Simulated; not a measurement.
# The cost of calculations on CH5GeS

CH5GeS (SMILES [CH3][GeH2][S-]) has 8 atoms, and is taken here with a charge of −1 and with spin multiplicity 3, which need not be its ground state. A run at the PBE0/def2-TZVPD level (182 basis functions) needed 42 s, on 2 threads of an Arm Neoverse V1. Every run below took under a minute.

Neighbour distances: Ge–S 2.15 Å, Ge–C 1.99 Å, Ge–H 1.57 Å, C–H 1.10 Å. Single point, run with an electronic-structure code. Settings: def2-TZVPD (182 functions); unrestricted. PBE0 took 42 s on 2 threads of an Arm Neoverse V1. Result: energy −2515.82362 hartree.

Another geometry was used too. Neighbour distances: Ge–S 2.09 Å, Ge–C 2.00 Å, Ge–H 1.57 Å, C–H 1.09 Å. Single point, run with an electronic-structure code. Settings: def2-SVPD (125 functions); unrestricted; no search from other starts. r²SCAN-D4 took 8.7 s on 2 threads of an Arm Neoverse V1. Result: energy −2515.76495 hartree.

The PBE0/def2-TZVPD run was launched with `dft run input.yaml --threads 2 --pin off --max-ram 4350MiB --events-out events.jsonl --progress --plain --runs-dir runs`.

Each time is the wall time of a single run on a host shared with other jobs, which makes it rough. The times of the program are those of a development build of December 2026. Unless noted, its times include a search for a lower state from other starts. Results belong to these settings; their convergence is not shown here.
